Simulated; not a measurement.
How long does r²SCAN take for IrAl3?

The system is a crystal of composition IrAl3. A relaxation of cell and atoms at the r²SCAN level (4 atoms, 6×6×4 k mesh) finished in 20 s, on 1 thread of a virtual AMD Turin (Zen 5). Every run below took under a minute.

Starting cell: 4 atoms, space group P6/mmm, edges of 4.091, 4.091 and 4.318 Å, angles of 90°, 90° and 120°, 15.65 Å³ per atom. Relaxations of cell and atoms, run with an electronic-structure code. Settings: a 6×6×4 k mesh; no spin polarisation.

Method  Basis        Relaxed volume (Å³/atom)  Gap (eV)  Wall time  Hardware
PBE     PAW, 420 eV  20.49                     none      11 s       1 thread, Intel Xeon Platinum 8488C (Sapphire Rapids)
r²SCAN  PAW, 500 eV  20.12                     none      20 s       1 thread, virtual AMD Turin (Zen 5)

No cost ratio is given, since the runs differ in hardware and settings.

The r²SCAN run was launched with:
    dft run input.yaml --threads 1 --pin off --max-ram 3072MiB --backend cpu --events-out ev --progress --plain --runs-dir out

Times are wall-clock times, each measured once on a shared host, where other jobs can slow it. The program was a development build of December 2026, and later builds may differ in speed. The results hold for the settings shown, and need not be converged.
